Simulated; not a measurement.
# Timings for C4H5F3Si: r²SCAN, CCSD(T) and more

C4H5F3Si (SMILES FC(F)(F)CC#C[SiH3]) has 13 atoms, and is taken here as neutral and with spin multiplicity 1. A run at the CCSD(T)/def2-SVP level (141 basis functions) took 94 s, on 2 threads of an Intel Xeon at 2.5 GHz (Skylake/Cascade Lake).

Neighbour distances include: Si–C 1.83 Å, C–F 1.34 Å, C–C 1.22 to 1.52 Å, Si–H 1.49 Å. Single points, run with an electronic-structure code. Each one ran with 2 threads of an Intel Xeon at 2.5 GHz (Skylake/Cascade Lake).

| Method | Basis | Energy (hartree) | Correlation energy (hartree) | Wall time | Notes |
| --- | --- | --- | --- | --- | --- |
| MP2 | def2-TZVPP (329 functions) | −743.28858 | −1.48717 | 36 s | 12 frozen orbitals |
| CCSD(T) | def2-SVP (141 functions) | −742.39701 | −1.24559 | 94 s | 12 frozen orbitals |

No ratio is drawn from the two times, since the runs differ in settings.

Another geometry was used too. Neighbour distances include: Si–C 1.85 Å, C–F 1.34 to 1.35 Å, C–C 1.20 to 1.52 Å, Si–H 1.46 Å. Single point, computed with an electronic-structure code. Settings: def2-SVP (141 functions); no search from other starts. r²SCAN-D4 took 6.3 s on 2 threads of an Intel Xeon at 2.5 GHz (Skylake/Cascade Lake). Result: energy −743.72720 hartree, HOMO–LUMO gap 6.43 eV.

The CCSD(T)/def2-SVP run was launched with `dft run input.yaml --threads 2 --pin off --max-ram 5220MiB --events-out events.jsonl --progress --plain --runs-dir runs`.

Times are wall-clock times, each measured once on a host shared with other jobs, which makes it rough. The times of the program are those of a development build of December 2026. Unless noted, its times include a search for a lower state from other starts. Results belong to these settings; their convergence is not shown here.
